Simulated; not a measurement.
CH3AlFGe: results and run times by method

CH3AlFGe has 7 atoms, and is taken here as neutral and with spin multiplicity 2. A run at the r²SCAN-D4/def2-SVP level (93 basis functions) needed 3.6 s, on 2 threads of an Intel Xeon Platinum 8375C (Ice Lake).

Neighbour distances include: Al–Ge 2.56 Å, Ge–C 1.97 Å, Al–F 1.66 Å, Al–C 2.05 Å. Single points, run with an electronic-structure code. Settings: unrestricted. Hardware for each run: 2 threads of an Intel Xeon Platinum 8375C (Ice Lake).

Method     Basis                    Energy (hartree)  Wall time  Notes
r²SCAN-D4  def2-SVP (93 functions)  −2458.65740       3.6 s      no search from other starts
HF         STO-3G (40 functions)    −2427.90297       1.4 s

No cost ratio is given, since the runs differ in settings.

The r²SCAN-D4/def2-SVP run was launched with:
    dft run input.yaml --threads 2 --pin off --max-ram 4350MiB --events-out events.jsonl --progress --plain --runs-dir runs

Each time is the wall time of a single run on a host shared with other jobs, which makes it rough. The program was a development build of December 2026, and later builds may differ in speed. Unless noted, its times include a search for a lower state from other starts. The results hold for the settings shown, and need not be converged.
